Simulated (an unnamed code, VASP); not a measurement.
# HgTlBr3: results and run times by method

The system is a crystal of composition HgTlBr3. A run at the r²SCAN level (5 atoms, 6×6×6 k mesh) finished in 3.5 min in VASP, with 1 MPI rank on an Intel Xeon.

Cell: 5 atoms, space group Pm-3m, edges of 5.522 Å, angles of 90°, 33.67 Å³ per atom. Single points, run with VASP 6.6.1. Settings: a 6×6×6 k mesh; no spin polarisation. Each run used 1 MPI rank on an Intel Xeon.

| Method | Basis | Gap (eV) | Pressure (GPa) | Wall time | Notes |
| --- | --- | --- | --- | --- | --- |
| PBE | PAW (Br, Hg, Tl_d), 500 eV | none | 1.3 | 61 s | also fields on a grid |
| r²SCAN | PAW (Br, Hg, Tl_d), 550 eV | none | 0.2 | 3.5 min |  |

No ratio is drawn from the two times, since the runs differ in settings. The time of r²SCAN includes a first step with PBE, which took 59 s.

Starting cell: 5 atoms, space group Pm-3m, edges of 5.455 Å, angles of 90°, 32.46 Å³ per atom. Relaxation of cell and atoms, computed with the unnamed code. Settings: plane waves to 500 eV with PAW; a 4×4×4 k mesh; no spin polarisation; r²SCAN+rVV10. Result: relaxed volume 32.81 Å³/atom, no gap.

Each step of the r²SCAN run was launched with `mpirun -np 1 vasp_std > vasp.out`.

Times are wall-clock times, each measured once on a shared host, where other jobs can slow it. The results hold for the settings shown, and need not be converged.
